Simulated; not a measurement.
Timings for Na3Cd: PBE and r²SCAN

The system is a crystal of composition Na3Cd. A relaxation of cell and atoms at the r²SCAN level (8 atoms, 6×6×6 k mesh) finished in 1.7 min, on 1 thread of an Arm Neoverse V1.

Starting cell: 8 atoms, space group Pm-3n, edges of 6.192 Å, angles of 90°, 29.68 Å³ per atom. Relaxations of cell and atoms, computed with an electronic-structure code. Settings: a 6×6×6 k mesh; no spin polarisation.

Method  Basis        Relaxed volume (Å³/atom)  Gap (eV)  Wall time  Hardware                   Notes
PBE     PAW, 420 eV  30.39                     none      65 s       1 thread, Arm Neoverse V2  also fields on a grid
r²SCAN  PAW, 500 eV  29.62                     none      1.7 min    1 thread, Arm Neoverse V1

No ratio is drawn from the two times, since the runs differ in hardware and settings.

The r²SCAN run was launched with:
    dft run input.yaml --threads 1 --pin off --max-ram 2560MiB --backend cpu --events-out ev --progress --plain --runs-dir out

Times are wall-clock times, each measured once on a host shared with other jobs, which makes it rough. The program was a development build of December 2026, and later builds may differ in speed. Results belong to these settings; their convergence is not shown here.
